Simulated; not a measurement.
Ta24 at 2 levels of theory: results, times and hardware

The system is a slab of composition Ta24. A run at the r²SCAN+rVV10 level (24 atoms, 8×8×1 k mesh) took 3.4 min, on 8 threads of an Intel Xeon 6975P-C (Granite Rapids). Every run below took under ten minutes.

Starting cell: 24 atoms, edges of 5.423, 8.283 and 26.980 Å, angles of 90°, 90° and 109.1°. Relaxation of the atoms, computed with an electronic-structure code. Settings: plane waves to 420 eV with PAW (an earlier set); an 8×8×1 k mesh; no spin polarisation. PBEsol-D4 took 6.9 min on 8 threads of an Intel Xeon Platinum 8259CL (Cascade Lake). Result: no gap.

Another structure of this composition: 24 atoms, edges of 5.495, 8.394 and 27.009 Å, angles of 90°, 90° and 109.1°. Single point with forces and fields on a grid, computed with an electronic-structure code. Settings: plane waves to 500 eV with PAW (an earlier set); an 8×8×1 k mesh; no spin polarisation. r²SCAN+rVV10 took 3.4 min on 8 threads of an Intel Xeon 6975P-C (Granite Rapids). Result: no gap, largest force 1.207 eV/Å.

The forces show that the atoms are well away from equilibrium.

The r²SCAN+rVV10 run was launched with:
    dft run input.yaml --threads 8 --pin off --max-ram 24576MiB --backend cpu --events-out ev --progress --plain --runs-dir out

Times are wall-clock times, each measured once on a shared host, where other jobs can slow it. The times of the program are those of a development build of December 2026. The results hold for the settings shown, and need not be converged.
